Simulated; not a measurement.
How long does RPA@PBE take for Al7?

Al7 has 7 atoms, and is taken here with a charge of +1 and with spin multiplicity 1. A run at the RPA@PBE/def2-TZVP level (259 basis functions) took 8.0 s, on 4 threads of an Arm Neoverse V1, building on an earlier run. Every run below took under a minute.

Neighbour distances: Al–Al 2.57 to 2.73 Å. Single points, computed with an electronic-structure code. Settings: no search from other starts. Hardware for each run: 4 threads of an Arm Neoverse V1.

Method     Basis                      Energy (hartree)  Correlation energy (hartree)  HOMO–LUMO gap (eV)  Wall time  Notes
PBE-D4     def2-TZVP (259 functions)  −1695.97613       –                             2.01                4.8 s      started from an earlier run
r²SCAN-D4  def2-TZVP (259 functions)  −1696.69103       –                             2.23                11 s       started from an earlier run
HF         6-31G (91 functions)       −1692.93982       –                             5.86                0.80 s
B3LYP-D4   6-31G (91 functions)       −1696.76178       –                             2.63                2.0 s
HSE06-D4   def2-TZVP (259 functions)  −1696.06148       –                             2.51                8.0 s      started from an earlier run
PBE0-D4    def2-TZVP (259 functions)  −1696.09964       –                             3.20                10 s       started from an earlier run
B2PLYP     def2-TZVP (259 functions)  −1696.04739       –                             –                   30 s       35 frozen orbitals; started from an earlier run; also forces
MP2        def2-TZVP (259 functions)  −1693.76588       −0.58675                      –                   7.0 s      35 frozen orbitals; started from an earlier run
RPA@PBE    def2-TZVP (259 functions)  −1694.01772       −0.90806                      –                   8.0 s      35 frozen orbitals; started from an earlier run

No ratio to PBE-D4/def2-TZVP is drawn for the higher levels, because of different settings or a start from an earlier run.

The RPA@PBE/def2-TZVP run was launched with:
    dft run in.yaml --threads 4 --pin off --events-out ev --progress --plain --max-ram 4787MiB

Times are wall-clock times, each measured once on a shared host, where other jobs can slow it. The program was a development build of December 2026, and later builds may differ in speed. The results hold for the settings shown, and need not be converged.
